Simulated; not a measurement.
# Timings for CAlOSi: r²SCAN, MP2 and more

CAlOSi (SMILES [Si]=[C]1[O][Al]1) has 4 atoms, and is taken here as neutral and with spin multiplicity 2. A run at the MP2/def2-TZVPP level (146 basis functions) needed 36 s, on 1 thread of an Arm Neoverse V1. Every run below took under a minute.

Neighbour distances: Al–O 2.09 Å, Si–C 1.75 Å, Al–C 2.21 Å, C–O 1.24 Å. Single points, run with an electronic-structure code. Settings: unrestricted. Each run used 1 thread of an Arm Neoverse V1.
- PBE0 (def2-TZVPD, 163 functions; also forces): 21 s; energy −644.87980 hartree, dipole 1.03 D
- MP2 (def2-TZVPP, 146 functions; 12 frozen orbitals): 36 s; energy −644.09305 hartree, correlation energy −0.53099 hartree
- CCSD(T) (def2-SVP, 64 functions; 12 frozen orbitals): 7.8 s; energy −643.71229 hartree, correlation energy −0.47754 hartree

No ratio to PBE0/def2-TZVPD is drawn for MP2/def2-TZVPP or CCSD(T)/def2-SVP, since the runs differ in settings.

Another geometry was used too. Neighbour distances: Al–O 1.76 Å, Si–C 1.78 Å, Al–C 2.00 Å, C–O 1.39 Å. Single point, run with an electronic-structure code. Settings: def2-SVP (64 functions); unrestricted; no search from other starts. r²SCAN-D4 took 5.7 s on 1 thread of an Arm Neoverse V1. Result: energy −644.76146 hartree.

The MP2/def2-TZVPP run was launched with `dft run input.yaml --threads 1 --pin off --max-ram 2610MiB --events-out events.jsonl --progress --plain --runs-dir runs`.

Each time is the wall time of a single run on a shared host, where other jobs can slow it. The times of the program are those of a development build of December 2026. Unless noted, its times include a search for a lower state from other starts. Results belong to these settings; their convergence is not shown here.
